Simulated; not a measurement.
C4H7Cl: results and run times by method

C4H7Cl (SMILES CC1(Cl)CC1) has 12 atoms, and is taken here as neutral and with spin multiplicity 1. A run at the CCSD(T)/def2-TZVPP level (264 basis functions) took 2.7 min, on 4 threads of an Arm Neoverse V2.

Neighbour distances: C–Cl 1.77 Å, C–C 1.49 to 1.51 Å, C–H 1.08 to 1.09 Å. Single points, computed with an electronic-structure code. Hardware for each run: 4 threads of an Arm Neoverse V2.

Method     Basis                       Energy (hartree)  Correlation energy (hartree)  HOMO–LUMO gap (eV)  Dipole (D)  Wall time  Notes
LDA        def2-TZVPP (264 functions)  −613.92057        –                             5.98                –           1.3 s
BLYP-D4    def2-TZVPP (264 functions)  −616.80826        –                             6.02                –           2.1 s
B97M-V     def2-TZVPP (264 functions)  −616.77222        –                             6.74                –           9.0 s
r²SCAN-D4  def2-TZVPP (264 functions)  −616.75781        –                             6.61                1.99        4.6 s      also forces
HSE06-D4   def2-TZVPP (264 functions)  −616.53110        –                             7.66                –           3.2 s
LC-ωPBE    def2-TZVPP (264 functions)  −616.66394        –                             13.58               –           2.5 s
PBE0-D4    def2-TZVPP (264 functions)  −616.54934        –                             8.45                –           3.0 s
PBE-QIDH   def2-TZVPP (264 functions)  −616.43649        –                             –                   –           5.5 s      9 frozen orbitals
MP2        def2-QZVPP (508 functions)  −616.03949        −0.93416                      –                   –           24 s       9 frozen orbitals
RPA@PBE    def2-TZVPP (264 functions)  −616.47595        −1.43750                      –                   –           4.8 s      9 frozen orbitals
CCSD(T)    def2-TZVPP (264 functions)  −616.04583        −0.96039                      –                   –           2.7 min    9 frozen orbitals

On like hardware and at like settings, PBE-QIDH/def2-TZVPP took about 4.2 times as long as LDA/def2-TZVPP, RPA@PBE/def2-TZVPP about 3.7 times and CCSD(T)/def2-TZVPP about 120 times. No ratio to LDA/def2-TZVPP is drawn for r²SCAN-D4/def2-TZVPP or MP2/def2-QZVPP, since the runs differ in settings.

The CCSD(T)/def2-TZVPP run was launched with:
    dft run in.yaml --threads 4 --pin off --events-out ev --progress --plain --max-ram 10444MiB

Times are wall-clock times, each measured once on a host shared with other jobs, which makes it rough. The times of the program are those of a development build of December 2026. Unless noted, its times include a search for a lower state from other starts. The results hold for the settings shown, and need not be converged.
